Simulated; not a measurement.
What PBE and CCSD(T) cost for BH3SO

BH3SO has 6 atoms, and is taken here as neutral and with spin multiplicity 1. A run at the CCSD(T)/def2-TZVPP level (146 basis functions) needed 13 s, on 2 threads of an Arm Neoverse V2. Every run below took under a minute.

Neighbour distances: B–O 1.20 Å, S–H 1.34 Å, B–H 1.17 Å. No bond of normal length joins BHO and H2S, which come within 2.80 Å. Single points, computed with an electronic-structure code. Each one ran with 2 threads of an Arm Neoverse V2.

Method     Basis                       Energy (hartree)  Correlation energy (hartree)  HOMO–LUMO gap (eV)  Wall time  Notes
LDA        def2-TZVPP (146 functions)  −497.93458        –                             –                   0.60 s
PBE-D4     def2-TZVPP (146 functions)  −499.86315        –                             –                   1.1 s
B97M-V     def2-TZVPP (146 functions)  −500.04220        –                             –                   4.7 s
r²SCAN-D4  def2-TZVPP (146 functions)  −500.07246        –                             –                   2.3 s
HF         STO-3G (22 functions)       −493.13663        –                             –                   0.10 s
B3LYP-D4   def2-TZVPP (146 functions)  −500.19173        –                             –                   1.4 s
PBE0-D4    def2-TZVPP (146 functions)  −499.89729        –                             7.76                1.4 s
ωB97M-V    def2-TZVPP (146 functions)  −500.09711        –                             –                   4.1 s
B2PLYP     def2-TZVPP (146 functions)  −499.96004        –                             –                   2.2 s      7 frozen orbitals
MP2        def2-QZVPP (274 functions)  −499.49756        −0.56385                      –                   7.0 s      7 frozen orbitals
RPA@PBE    def2-TZVPP (146 functions)  −499.74469        −0.86135                      –                   2.4 s      7 frozen orbitals
CCSD(T)    def2-TZVPP (146 functions)  −499.49000        −0.57284                      –                   13 s       7 frozen orbitals

At the same numerical settings on the same kind of machine, B2PLYP/def2-TZVPP took about 2.0 times as long as PBE-D4/def2-TZVPP, RPA@PBE/def2-TZVPP about 2.1 times and CCSD(T)/def2-TZVPP about 11 times. No ratio to PBE-D4/def2-TZVPP is drawn for MP2/def2-QZVPP, since the runs differ in settings.

The CCSD(T)/def2-TZVPP run was launched with:
    dft run in.yaml --threads 2 --pin off --events-out ev --progress --plain --max-ram 4352MiB

Times are wall-clock times, each measured once on a shared host, where other jobs can slow it. The times of the program are those of a development build of December 2026. Unless noted, its times include a search for a lower state from other starts. The results hold for the settings shown, and need not be converged.
